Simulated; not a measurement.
# The cost of calculations on C5H6O2

C5H6O2 (SMILES OC1=C(O)CC=C1) has 13 atoms, and is taken here as neutral and with spin multiplicity 1. A run at the CCSD(T)/def2-SVP level (128 basis functions) took 12 s, on 2 threads of an Intel Xeon 6975P-C (Granite Rapids). Every run below took under a minute.

Neighbour distances: C–O 1.35 to 1.37 Å, C–C 1.35 to 1.51 Å, O–H 0.97 Å, C–H 1.09 to 1.11 Å. Single points, run with an electronic-structure code. Each one ran with 2 threads of an Intel Xeon 6975P-C (Granite Rapids).

| Method | Basis | Energy (hartree) | Correlation energy (hartree) | Wall time | Notes |
| --- | --- | --- | --- | --- | --- |
| MP2 | def2-TZVPP (301 functions) | −343.91558 | −1.27168 | 8.7 s | 7 frozen orbitals |
| CCSD(T) | def2-SVP (128 functions) | −343.35360 | −1.10728 | 12 s | 7 frozen orbitals |

No cost ratio is given, since the runs differ in settings.

Another geometry was used too. Neighbour distances: C–O 1.36 to 1.38 Å, C–C 1.34 to 1.50 Å, O–H 0.96 to 0.97 Å, C–H 1.07 to 1.09 Å. Single point, run with an electronic-structure code. Settings: def2-SVP (128 functions); no search from other starts. r²SCAN-D4 took 1.3 s on 2 threads of an Intel Xeon 6975P-C (Granite Rapids). Result: energy −344.09915 hartree, HOMO–LUMO gap 3.40 eV.

The CCSD(T)/def2-SVP run was launched with `dft run input.yaml --threads 2 --pin off --max-ram 5220MiB --events-out events.jsonl --progress --plain --runs-dir runs`.

Each time is the wall time of a single run on a shared host, where other jobs can slow it. The times of the program are those of a development build of December 2026. Unless noted, its times include a search for a lower state from other starts. The results hold for the settings shown, and need not be converged.
